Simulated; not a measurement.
# The cost of calculations on NaCaAlSi2O7

The system is a periodic cell of composition NaCaAlSi2O7. A run at the r²SCAN level (24 atoms, 3×3×4 k mesh) finished in 1.9 min, on 1 thread of an Arm Neoverse V2. Every run below took under five minutes.

Cell: 24 atoms, space group Cmm2, edges of 7.709, 7.709 and 5.108 Å, angles of 90°, 90° and 90.2°, 12.65 Å³ per atom. Single points with forces, stress, populations and field gradients, run with an electronic-structure code. Settings: a 3×3×4 k mesh; no spin polarisation. Each one ran with 1 thread of an Arm Neoverse V2.
- PBE (plane waves to 420 eV with PAW): 60 s; gap 4.58 eV, pressure −0.2 GPa, largest force 0.251 eV/Å
- r²SCAN (plane waves to 500 eV with PAW): 1.9 min; gap 5.21 eV, pressure −4.8 GPa, largest force 0.694 eV/Å

No cost ratio is given, since the runs differ in settings.

The r²SCAN run was launched with `dft run input.yaml --threads 1 --pin off --max-ram 2560MiB --backend cpu --events-out ev --progress --plain --runs-dir out`.

Times are wall-clock times, each measured once on a host shared with other jobs, which makes it rough. The times of the program are those of a development build of December 2026. Gaps are read on the k mesh, which can miss the band edges. Results belong to these settings; their convergence is not shown here.
